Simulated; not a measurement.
GeSiNH2F: results and run times by method

GeSiNH2F (SMILES [F][Ge]#[N+][SiH2-]) has 6 atoms, and is taken here as neutral and with spin multiplicity 1. A run at the r²SCAN-D4/def2-SVP level (88 basis functions) finished in 1.2 s, on 2 threads of an Arm Neoverse V2. Every run below took under ten seconds.

Neighbour distances: Ge–F 1.87 Å, Ge–N 1.80 Å, Si–N 1.62 Å, Si–H 1.46 Å. Single points, run with an electronic-structure code. Each one ran with 2 threads of an Arm Neoverse V2.

Method     Basis                    Energy (hartree)  Wall time  Notes
r²SCAN-D4  def2-SVP (88 functions)  −2521.72307       1.2 s      no search from other starts
HF         STO-3G (39 functions)    −2490.20476       0.14 s

No cost ratio is given, since the runs differ in settings.

The r²SCAN-D4/def2-SVP run was launched with:
    dft run input.yaml --threads 2 --pin off --max-ram 4350MiB --events-out events.jsonl --progress --plain --runs-dir runs

Each time is the wall time of a single run on a shared host, where other jobs can slow it. The times of the program are those of a development build of December 2026. Unless noted, its times include a search for a lower state from other starts. Results belong to these settings; their convergence is not shown here.
